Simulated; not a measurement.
# Timings for C11H10O3Ti: PBE, PBE0 and more

C11H10O3Ti has 25 atoms, and is taken here with a charge of +1 and with spin multiplicity 2. A run at the PBE0-D4/def2-TZVP level (539 basis functions) finished in 9.5 s, on one NVIDIA H100 GPU and 2 threads of an AMD EPYC 7R13 (Zen 3).

Neighbour distances include: Ti–O 1.93 Å, Ti–C 2.37 to 2.41 Å, C–O 1.20 to 1.35 Å, C–C 1.41 to 1.42 Å. Single points, run with an electronic-structure code. Settings: def2-TZVP (539 functions); unrestricted; no search from other starts; density fitting. Each one ran with one NVIDIA H100 GPU and 2 threads of an AMD EPYC 7R13 (Zen 3).

| Method | Energy (hartree) | Wall time | Notes |
| --- | --- | --- | --- |
| PBE-D4 | −1499.46983 | 7.0 s | started from an earlier run |
| PBE0-D4 | −1499.48768 | 9.5 s |  |
| r²SCANh-D4 | −1500.00821 | 9.5 s | started from an earlier run |

No ratio to PBE-D4 is drawn for PBE0-D4 or r²SCANh-D4, because of different settings or a start from an earlier run.

The starting geometry is the same as above. Geometry optimisation, run with an electronic-structure code. Settings: def2-SVP (277 functions); unrestricted; no search from other starts. r²SCAN-D4 took 31 s on one NVIDIA H100 GPU and 2 threads of an AMD EPYC 7R13 (Zen 3). Result: energy −1499.22989 hartree.

The PBE0-D4/def2-TZVP run was launched with `dft run in.yaml --threads 2 --pin off --events-out ev --progress --plain --max-ram 32768MiB --backend cuda --devices 0, --max-vram 18GiB`.

Times are wall-clock times, each measured once on a shared host, where other jobs can slow it. Other jobs may have used the GPU too. The times of the program are those of a development build of December 2026. Results belong to these settings; their convergence is not shown here.
